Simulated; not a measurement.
# How long does CCSD(T) take for CH5BrSi2?

CH5BrSi2 (SMILES C[Si](=[SiH2])Br) has 9 atoms, and is taken here as neutral and with spin multiplicity 1. A run at the CCSD(T)/def2-SVP level (107 basis functions) took 40 s, on 2 threads of an AMD EPYC (Zen 3). Every run below took under a minute.

Neighbour distances include: Si–Br 2.24 Å, Si–Si 2.21 Å, Si–C 1.88 Å, Si–H 1.49 to 1.50 Å. Single points, run with an electronic-structure code. Each one ran with 2 threads of an AMD EPYC (Zen 3).
- MP2 (def2-TZVPP, 233 functions; 20 frozen orbitals): 38 s; energy −3191.77300 hartree, correlation energy −0.69129 hartree
- CCSD(T) (def2-SVP, 107 functions; 20 frozen orbitals): 40 s; energy −3191.15241 hartree, correlation energy −0.63534 hartree

No ratio is drawn from the two times, since the runs differ in settings.

Another geometry was used too. Neighbour distances include: Si–Br 2.31 Å, Si–Si 2.23 Å, Si–C 1.91 Å, Si–H 1.47 Å. Single point, run with an electronic-structure code. Settings: def2-SVP (107 functions); no search from other starts. r²SCAN-D4 took 10 s on 2 threads of an AMD EPYC (Zen 3). Result: energy −3193.63774 hartree.

The CCSD(T)/def2-SVP run was launched with `dft run input.yaml --threads 2 --pin off --max-ram 4350MiB --events-out events.jsonl --progress --plain --runs-dir runs`.

Each time is the wall time of a single run on a shared host, where other jobs can slow it. The program was a development build of December 2026, and later builds may differ in speed. Unless noted, its times include a search for a lower state from other starts. Results belong to these settings; their convergence is not shown here.
